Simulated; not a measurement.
# Timings for Ni16Si14As: LDA, r²SCAN and more

The system is a supercell of composition Ni16Si14As. A run at the r²SCAN level (31 atoms, 3×2×3 k mesh) finished in 28 s, on 8 threads of an Intel Xeon 6975P-C (Granite Rapids). Every run below took under a minute.

Cell: 31 atoms, edges of 8.324 Å, angles of 103.8°, 131.8° and 95.5°, 12.61 Å³ per atom. Single points with forces, run with an electronic-structure code. Settings: a 3×2×3 k mesh; no spin polarisation. Each one ran with 8 threads of an Intel Xeon 6975P-C (Granite Rapids).

| Method | Basis | Gap (eV) | Largest force (eV/Å) | Wall time |
| --- | --- | --- | --- | --- |
| LDA | PAW (an earlier set), 420 eV | none | 0.257 | 10 s |
| PBEsol | PAW (an earlier set), 420 eV | none | 0.093 | 10 s |
| r²SCAN | PAW (an earlier set), 500 eV | none | 0.235 | 28 s |

No ratio to LDA is drawn for r²SCAN, since the runs differ in settings.

The r²SCAN run was launched with `dft run input.yaml --threads 8 --pin off --max-ram 19783MiB --backend cpu --events-out ev --progress --plain --runs-dir out`.

Times are wall-clock times, each measured once on a host shared with other jobs, which makes it rough. The times of the program are those of a development build of December 2026. Results belong to these settings; their convergence is not shown here.
